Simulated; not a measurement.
# C6H5CuF3N at 3 levels of theory: results, times and hardware

C6H5CuF3N has 16 atoms, and is taken here with a charge of +1 and with spin multiplicity 2. A run at the PBE0-D4/def2-TZVP level (385 basis functions) took 15 s, on one NVIDIA H100 GPU and 2 threads of an AMD EPYC 7R13 (Zen 3). Every run below took under a minute.

Neighbour distances include: Cu–N 1.92 Å, Cu–C 1.93 Å, C–F 1.38 Å, C–N 1.36 Å. Single points, computed with an electronic-structure code. Settings: def2-TZVP (385 functions); unrestricted; no search from other starts. Each run used one NVIDIA H100 GPU and 2 threads of an AMD EPYC 7R13 (Zen 3).

| Method | Energy (hartree) | Wall time | Notes |
| --- | --- | --- | --- |
| PBE-D4 | −2225.57206 | 7.5 s | started from an earlier run |
| PBE0-D4 | −2225.56526 | 15 s |  |
| ωB97X-V | −2226.07180 | 10 s | started from an earlier run |

No ratio to PBE-D4 is drawn for PBE0-D4 or ωB97X-V, because of different settings or a start from an earlier run.

The PBE0-D4 run was launched with `dft run in.yaml --threads 2 --pin off --events-out ev --progress --plain --max-ram 22528MiB --backend cuda --devices 0, --max-vram 18GiB`.

Each time is the wall time of a single run on a shared host, where other jobs can slow it. Other jobs may have used the GPU too. The times of the program are those of a development build of December 2026. The results hold for the settings shown, and need not be converged.
